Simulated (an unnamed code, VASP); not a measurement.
# Ba3BiP3 at 2 levels of theory: results, times and hardware

The system is a crystal of composition Ba3BiP3. A relaxation of cell and atoms at the r²SCAN+rVV10 level (7 atoms, 4×4×4 k mesh) needed 26 s in the unnamed code, on 4 threads of an Arm Neoverse V1.

Starting cell: 7 atoms, space group Pm-3m, edges of 6.572 Å, angles of 90°, 40.55 Å³ per atom. Relaxation of cell and atoms, run with the unnamed code. Settings: plane waves to 500 eV with PAW; a 4×4×4 k mesh; no spin polarisation. r²SCAN+rVV10 took 26 s on 4 threads of an Arm Neoverse V1. Result: relaxed volume 42.13 Å³/atom, no gap.

The cell is the same as at the start above. Single point, run with VASP 6.6.1. Settings: plane waves to 500 eV with PAW (Ba_sv, Bi_d, P); a 4×4×4 k mesh; no spin polarisation; PBEsol with 1 MPI rank on an AMD EPYC (Zen 5). Result: no gap, pressure 0.3 GPa.

The r²SCAN+rVV10 run was launched with `dft run input.yaml --threads 4 --pin off --max-ram 4608MiB --backend cpu --events-out ev --progress --plain --runs-dir out`.

Each time is the wall time of a single run on a host shared with other jobs, which makes it rough. The times of the unnamed code are those of a development build of December 2026. Results belong to these settings; their convergence is not shown here.
